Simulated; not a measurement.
# Fe5B2Si: results and run times by method

The system is a crystal of composition Fe5B2Si. A relaxation at fixed volume at the r²SCAN level (16 atoms, 10×10×10 k mesh) finished in 16 min, on 4 threads of an Intel Xeon Platinum 8488C (Sapphire Rapids).

Starting cell: 16 atoms, space group I4/mcm, edges of 6.451 Å, angles of 129.5°, 129.5° and 74.3°, 9.75 Å³ per atom. Relaxation at fixed volume, computed with an electronic-structure code. Further output: populations. Settings: plane waves to 500 eV with PAW; a 10×10×10 k mesh; spin-polarised. r²SCAN took 16 min on 4 threads of an Intel Xeon Platinum 8488C (Sapphire Rapids). Result: no gap, net moment 22.43 μB.

Starting cell: 16 atoms, space group I4/mcm, edges of 6.449 Å, angles of 129.4°, 129.4° and 74.3°, 9.75 Å³ per atom. Relaxation of cell and atoms, computed with an electronic-structure code. Further output: populations. Settings: plane waves to 420 eV with PAW; a 6×6×6 k mesh; spin-polarised. PBE took 97 s on 4 threads of an Intel Xeon Platinum 8488C (Sapphire Rapids). Result: relaxed volume 9.75 Å³/atom, no gap, net moment 17.22 μB.

The r²SCAN run was launched with `dft run input.yaml --threads 4 --pin off --max-ram 10240MiB --backend cpu --events-out ev --progress --plain --runs-dir out`.

Times are wall-clock times, each measured once on a shared host, where other jobs can slow it. The program was a development build of December 2026, and later builds may differ in speed. With spin, its times can include a search for a lower state. The results hold for the settings shown, and need not be converged.
